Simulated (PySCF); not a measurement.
# Timings for C4H11BF3P: mPW1PW91 and PBE0

C4H11BF3P (SMILES [BH3-][PH+](CC)CC(F)(F)F) has 20 atoms, and is taken here as neutral and with spin multiplicity 1. An NMR calculation at the PBE0/pcSseg-1 level (215 basis functions) took 37 s in PySCF, on 1 thread of an Arm Neoverse V1. Every run below took under a minute.

Neighbour distances include: C–P 1.83 to 1.85 Å, B–P 1.91 Å, C–F 1.33 to 1.34 Å, C–C 1.51 to 1.52 Å. NMR calculations, run with PySCF 2.14.0 (with in-house routines). Settings: pcSseg-1 (215 functions); density fitting. Each run used 1 thread of an Arm Neoverse V1.

| Method | Mean C shielding (ppm) | Mean H shielding (ppm) | HOMO–LUMO gap (eV) | Wall time | Notes |
| --- | --- | --- | --- | --- | --- |
| PBE0 | 136.5 | 29.52 | 9.49 | 37 s | continuum solvent, water |
| mPW1PW91 | 134.9 | 29.60 | 8.95 | 36 s |  |

No ratio is drawn from the two times, since the runs differ in settings.

Times are wall-clock times, each measured once on a host shared with other jobs, which makes it rough. The results hold for the settings shown, and need not be converged.
